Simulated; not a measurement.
# What PBE and HSE06 cost for InSi16N24

The system is a supercell of composition InSi16N24 with a charge of −4 per cell. A run at the HSE06 level (41 atoms, 1×1×1 shifted k mesh) took 80 s, on 8 threads of an Arm Neoverse V1. Every run below took under five minutes.

Cell: 41 atoms, edges of 7.663, 7.663 and 8.778 Å, angles of 90°, 90° and 120°, 10.89 Å³ per atom. Single points with forces, computed with an electronic-structure code. Settings: spin-polarised; total moment held. Hardware for each run: 8 threads of an Arm Neoverse V1.
- PBE (plane waves to 420 eV with PAW (an earlier set); 2×2×2 shifted mesh): 20 s; gap 0.16 eV, largest force 0.169 eV/Å, net moment 1.00 μB
- r²SCAN (plane waves to 500 eV with PAW (an earlier set); 1×1×1 shifted mesh): 13 s; gap 0.35 eV, largest force 0.414 eV/Å, net moment 1.00 μB
- HSE06 (plane waves to 420 eV with PAW (an earlier set); 1×1×1 shifted mesh): 80 s; gap 1.00 eV, largest force 0.741 eV/Å, net moment 1.00 μB

No ratio to PBE is drawn for r²SCAN or HSE06, since the runs differ in settings. At one k point in this cell, the results of HSE06 may be off.

The HSE06 run was launched with `dft run input.yaml --threads 8 --pin off --max-ram 18841MiB --backend cpu --events-out ev --progress --plain --runs-dir out`.

Each time is the wall time of a single run on a shared host, where other jobs can slow it. The times of the program are those of a development build of December 2026. With spin, its times can include a search for a lower state. Gaps lie between the cell's highest filled and lowest empty level on the k mesh. The 1×1×1 mesh is coarse, and a denser one would cost more. The results hold for the settings shown, and need not be converged.
